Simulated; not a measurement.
# The cost of calculations on Al48NO71

The system is a supercell of composition Al48NO71 with a charge of −1 per cell. A relaxation of the atoms at the HSE06 level (120 atoms, 1×1×1 shifted k mesh) needed 28 s, on one NVIDIA GB200 GPU and 8 threads of an Arm Neoverse V2.

Starting cell: 120 atoms, edges of 9.548, 9.548 and 13.014 Å, angles of 90°, 90° and 120°, 8.56 Å³ per atom. Relaxation of the atoms, run with an electronic-structure code. Further output: populations and analysis of states. Settings: plane waves to 420 eV with PAW; a 1×1×1 shifted k mesh; no spin polarisation; symmetry off. HSE06 took 28 s on one NVIDIA GB200 GPU and 8 threads of an Arm Neoverse V2. Result: gap 7.24 eV.

Starting cell: 120 atoms, edges of 9.548, 9.548 and 13.014 Å, angles of 90°, 90° and 120°, 8.56 Å³ per atom. Its atoms' positions may differ from those above. Relaxation of the atoms, computed with an electronic-structure code. Further output: populations. Settings: plane waves to 420 eV with PAW; a 1×1×1 shifted k mesh; no spin polarisation; symmetry off. PBEsol took 4.9 s on one NVIDIA GB200 GPU and 8 threads of an Arm Neoverse V2. Result: gap 5.45 eV.

The HSE06 run was launched with `dft run in.yaml --threads 8 --pin off --max-ram 118750MiB --runs-dir r --events-out ev --progress --plain --backend cuda --devices 0, --max-vram 170GiB`.

Each time is the wall time of a single run on a host shared with other jobs, which makes it rough. Other jobs may have used the GPU too. The program was a development build of December 2026, and later builds may differ in speed. Gaps lie between the cell's highest filled and lowest empty level on the k mesh. The 1×1×1 mesh is coarse, and a denser one would cost more. The results hold for the settings shown, and need not be converged.
